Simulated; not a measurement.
# Ta4N4: results and run times by method

Ta4N4 has 8 atoms, and is taken here as neutral and with spin multiplicity 1. A run at the MP2/def2-TZVP level (284 basis functions) finished in 18 s, on 4 threads of an Arm Neoverse V1, building on an earlier run. Every run below took under a minute.

Neighbour distances: Ta–Ta 2.52 to 2.92 Å, Ta–N 1.97 to 2.23 Å, N–N 1.17 Å. Single points, run with an electronic-structure code. Settings: def2-TZVP (284 functions); no search from other starts; core potential; started from an earlier run. Each run used 4 threads of an Arm Neoverse V1.
- PBE-D4 (also forces): 9.0 s; energy −447.15565 hartree, HOMO–LUMO gap 0.99 eV, dipole 4.31 D
- r²SCAN-D4: 16 s; energy −447.21695 hartree, HOMO–LUMO gap 1.18 eV
- BHLYP-D4: 14 s; energy −446.49511 hartree, HOMO–LUMO gap 3.18 eV
- PBE0-D4: 16 s; energy −446.90332 hartree, HOMO–LUMO gap 2.18 eV
- r²SCANh-D4: 20 s; energy −447.09709 hartree, HOMO–LUMO gap 1.63 eV
- MP2 (4 frozen orbitals): 18 s; energy −445.73323 hartree, correlation energy −2.47372 hartree

No ratio to PBE-D4 is drawn for the higher levels, since the runs differ in settings.

The MP2 run was launched with `dft run in.yaml --threads 4 --pin off --events-out ev --progress --plain --max-ram 4787MiB`.

Times are wall-clock times, each measured once on a host shared with other jobs, which makes it rough. The times of the program are those of a development build of December 2026. Results belong to these settings; their convergence is not shown here.
